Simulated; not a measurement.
# The cost of calculations on CFGaSi

CFGaSi has 4 atoms, and is taken here with a charge of +1 and with spin multiplicity 2. A run at the r²SCAN-D4/def2-SVP level (78 basis functions) needed 42 s, on 1 thread of an Intel Xeon at 2.5 GHz (Skylake/Cascade Lake).

Neighbour distances: Ga–Si 2.86 Å, Si–C 1.74 Å, C–F 1.29 Å. Single points, computed with an electronic-structure code. Settings: unrestricted. Each one ran with 1 thread of an Intel Xeon at 2.5 GHz (Skylake/Cascade Lake).
- r²SCAN-D4 (def2-SVP, 78 functions; no search from other starts): 42 s; energy −2351.33717 hartree
- HF (STO-3G, 37 functions): 54 s; energy −2321.69150 hartree

No ratio is drawn from the two times, since the runs differ in settings. ⟨S²⟩ of the unrestricted determinant reaches 2.72, against 0.75 for a pure spin state.

The r²SCAN-D4/def2-SVP run was launched with `dft run input.yaml --threads 1 --pin off --max-ram 2610MiB --events-out events.jsonl --progress --plain --runs-dir runs`.

Times are wall-clock times, each measured once on a shared host, where other jobs can slow it. The times of the program are those of a development build of December 2026. Unless noted, its times include a search for a lower state from other starts. Results belong to these settings; their convergence is not shown here.
